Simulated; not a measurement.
# Timings for C2H6ClFSi: LDA, CCSD(T) and more

C2H6ClFSi (SMILES FC[SiH2]CCl) has 11 atoms, and is taken here as neutral and with spin multiplicity 1. A run at the CCSD(T)/def2-TZVPP level (261 basis functions) took 3.0 min, on 4 threads of an Arm Neoverse V1. Every run below took under five minutes.

Neighbour distances include: C–Cl 1.79 Å, Si–C 1.88 to 1.89 Å, C–F 1.39 Å, Si–H 1.49 Å. Single points, computed with an electronic-structure code. Hardware for each run: 4 threads of an Arm Neoverse V1.

| Method | Basis | Energy (hartree) | Correlation energy (hartree) | HOMO–LUMO gap (eV) | Dipole (D) | Wall time | Notes |
| --- | --- | --- | --- | --- | --- | --- | --- |
| LDA | def2-TZVPP (261 functions) | −925.40440 | – | 5.85 | – | 1.4 s |  |
| BLYP-D4 | def2-TZVPP (261 functions) | −929.40500 | – | 5.91 | – | 2.2 s |  |
| B97M-V | def2-TZVPP (261 functions) | −929.21760 | – | 6.57 | – | 9.5 s |  |
| r²SCAN-D4 | def2-TZVPP (261 functions) | −929.30093 | – | 6.54 | 1.47 | 5.5 s | also forces |
| HF | aug-cc-pVTZ (376 functions) | −927.19439 | – | – | 1.88 | 54 s | also forces |
| BHLYP-D4 | def2-TZVPP (261 functions) | −929.37113 | – | 10.38 | – | 3.5 s |  |
| HSE06-D4 | def2-TZVPP (261 functions) | −928.96413 | – | 7.48 | – | 3.7 s |  |
| PBE0-D4 | def2-TZVPP (261 functions) | −928.98796 | – | 8.26 | – | 3.4 s |  |
| PBE-QIDH | def2-TZVPP (261 functions) | −928.78932 | – | – | – | 6.0 s | 13 frozen orbitals |
| MP2 | def2-QZVPP (491 functions) | −928.20223 | −0.98293 | – | – | 23 s | 13 frozen orbitals |
| RPA@PBE | def2-TZVPP (261 functions) | −928.63471 | −1.50729 | – | – | 5.5 s | 13 frozen orbitals |
| CCSD(T) | def2-TZVPP (261 functions) | −928.18756 | −0.99812 | – | – | 3.0 min | 13 frozen orbitals |

With matching settings and hardware, PBE-QIDH/def2-TZVPP took about 4.3 times as long as LDA/def2-TZVPP, RPA@PBE/def2-TZVPP about 3.9 times and CCSD(T)/def2-TZVPP about 130 times. No ratio to LDA/def2-TZVPP is drawn for r²SCAN-D4/def2-TZVPP or MP2/def2-QZVPP, since the runs differ in settings.

The CCSD(T)/def2-TZVPP run was launched with `dft run in.yaml --threads 4 --pin off --events-out ev --progress --plain --max-ram 10444MiB`.

Each time is the wall time of a single run on a shared host, where other jobs can slow it. The times of the program are those of a development build of December 2026. Unless noted, its times include a search for a lower state from other starts. Results belong to these settings; their convergence is not shown here.
